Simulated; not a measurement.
Ru4: results and run times by method

Ru4 has 4 atoms, and is taken here with a charge of −1 and with spin multiplicity 4, which need not be its ground state. A run at the RPA@PBE/def2-TZVPD level (160 basis functions) took 20 s, on 4 threads of an Arm Neoverse V2, building on an earlier run. Every run below took under five minutes.

Neighbour distances: Ru–Ru 2.23 to 3.29 Å. Single points, computed with an electronic-structure code. Settings: unrestricted; no search from other starts. Each one ran with 4 threads of an Arm Neoverse V2.

Method     Basis                       Energy (hartree)  Correlation energy (hartree)  Wall time  Notes
LDA        def2-TZVPD (160 functions)  −379.03144        –                             11 s       core potential; started from an earlier run
PBE-D4     def2-TZVPD (160 functions)  −379.77063        –                             20 s       core potential; started from an earlier run
r²SCAN-D4  def2-TZVPD (160 functions)  −379.77356        –                             44 s       core potential; started from an earlier run
HF         STO-3G (108 functions)      −17590.73167      –                             95 s
HSE06-D4   def2-TZVPD (160 functions)  −379.49877        –                             23 s       core potential; started from an earlier run
PBE0-D4    def2-TZVPD (160 functions)  −379.49760        –                             25 s       core potential; started from an earlier run
ωB97X-V    def2-TZVPD (160 functions)  −379.27016        –                             1.7 min    core potential; started from an earlier run
B2PLYP     def2-TZVPD (160 functions)  −379.03942        –                             57 s       no frozen orbitals; core potential; started from an earlier run
MP2        def2-TZVPD (160 functions)  −378.12839        −1.78165                      18 s       no frozen orbitals; core potential; started from an earlier run
RPA@PBE    def2-TZVPD (160 functions)  −378.83748        −2.99603                      20 s       no frozen orbitals; core potential; started from an earlier run

No ratio to PBE-D4/def2-TZVPD is drawn for the higher levels, because of a start from an earlier run. The highest filled level lies above zero in at least one run, where the extra charge is then held only by the finite basis. ⟨S²⟩ of the unrestricted determinant reaches 10.86, against 3.75 for a pure spin state.

The RPA@PBE/def2-TZVPD run was launched with:
    dft run in.yaml --threads 4 --pin off --events-out ev --progress --plain --max-ram 3916MiB

Times are wall-clock times, each measured once on a host shared with other jobs, which makes it rough. The times of the program are those of a development build of December 2026. The results hold for the settings shown, and need not be converged.
